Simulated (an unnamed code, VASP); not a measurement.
# PdSi: results and run times by method

The system is a crystal of composition PdSi. A run at the HSE06 level (8 atoms, 4×6×4 k mesh) finished in 3.2 min in the unnamed code, on one NVIDIA H100 GPU and 2 threads of an AMD EPYC 7R13 (Zen 3).

Cell: 8 atoms, space group Pnma, edges of 5.599, 3.381 and 6.133 Å, angles of 90°, 14.51 Å³ per atom. Single points with forces and stress, computed with the unnamed code. Settings: plane waves to 420 eV with PAW; a 4×6×4 k mesh; no spin polarisation. Each one ran with one NVIDIA H100 GPU and 2 threads of an AMD EPYC 7R13 (Zen 3).

| Method | Gap (eV) | Pressure (GPa) | Largest force (eV/Å) | Wall time | Notes |
| --- | --- | --- | --- | --- | --- |
| HSE06 | none | 2.1 | 0.739 | 3.2 min | also bands on a path |
| PBE0 | none | 2.0 | 0.748 | 55 s |  |

No cost ratio is given, since the runs differ in settings. The forces show that the atoms are well away from equilibrium.

The cell is the same as above. Single point with forces, stress and fields on a grid, run with VASP 6.6.1. Settings: plane waves to 500 eV with PAW (Pd, Si); a 5×8×5 k mesh; no spin polarisation. PBEsol result: no gap, pressure 1.5 GPa, largest force 0.707 eV/Å.

The forces show that the atoms are well away from equilibrium.

Times are wall-clock times, each measured once on a shared host, where other jobs can slow it. Other jobs may have used the GPU too. The times of the unnamed code are those of a development build of December 2026. The results hold for the settings shown, and need not be converged.
